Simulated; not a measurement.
# C2H9AsFIn at 11 levels of theory: results, times and hardware

C2H9AsFIn (SMILES [CH3][In-]([CH3])([F])[AsH3+]) has 14 atoms, and is taken here as neutral and with spin multiplicity 1. A run at the CCSD(T)/def2-SVP level (145 basis functions) took 41 s, on 4 threads of an Arm Neoverse V1. Every run below took under a minute.

Neighbour distances include: In–As 2.94 Å, In–F 2.01 Å, In–C 2.14 Å, As–H 1.51 to 1.52 Å. Single points, run with an electronic-structure code. Settings: core potential. Each one ran with 4 threads of an Arm Neoverse V1.

| Method | Basis | Energy (hartree) | Correlation energy (hartree) | HOMO–LUMO gap (eV) | Dipole (D) | Wall time | Notes |
| --- | --- | --- | --- | --- | --- | --- | --- |
| BLYP-D4 | def2-TZVPP (317 functions) | −2607.54016 | – | 5.05 | – | 4.5 s |  |
| wPBEh | def2-TZVPP (317 functions) | −2607.11557 | – | – | – | 6.5 s |  |
| B97M-V | def2-TZVPP (317 functions) | −2607.13933 | – | 5.57 | – | 19 s |  |
| r²SCAN-D4 | def2-TZVPP (317 functions) | −2607.55498 | – | 5.78 | 3.20 | 11 s | also forces |
| CAM-B3LYP-D4 | def2-TZVPP (317 functions) | −2607.62051 | – | 9.25 | – | 8.0 s |  |
| HSE06-D4 | def2-TZVPP (317 functions) | −2607.10785 | – | 6.39 | – | 7.5 s |  |
| PBE0-D4 | def2-TZVPP (317 functions) | −2607.11796 | – | 7.14 | – | 7.5 s |  |
| PBE-QIDH | def2-TZVPP (317 functions) | −2606.56433 | – | – | – | 13 s | 16 frozen orbitals |
| MP2 | def2-TZVPP (317 functions) | −2605.11989 | −1.20280 | – | – | 8.5 s | 16 frozen orbitals |
| RPA@PBE | def2-TZVPP (317 functions) | −2605.72462 | −1.89024 | – | – | 13 s | 16 frozen orbitals |
| CCSD(T) | def2-SVP (145 functions) | −2604.31867 | −0.90682 | – | – | 41 s | 16 frozen orbitals |

With matching settings and hardware, PBE-QIDH/def2-TZVPP took about 2.9 times as long as BLYP-D4/def2-TZVPP, MP2/def2-TZVPP about 1.9 times and RPA@PBE/def2-TZVPP about 2.9 times. No ratio to BLYP-D4/def2-TZVPP is drawn for r²SCAN-D4/def2-TZVPP or CCSD(T)/def2-SVP, since the runs differ in settings.

The CCSD(T)/def2-SVP run was launched with `dft run in.yaml --threads 4 --pin off --events-out ev --progress --plain --max-ram 11315MiB`.

Each time is the wall time of a single run on a shared host, where other jobs can slow it. The times of the program are those of a development build of December 2026. Unless noted, its times include a search for a lower state from other starts. The results hold for the settings shown, and need not be converged.
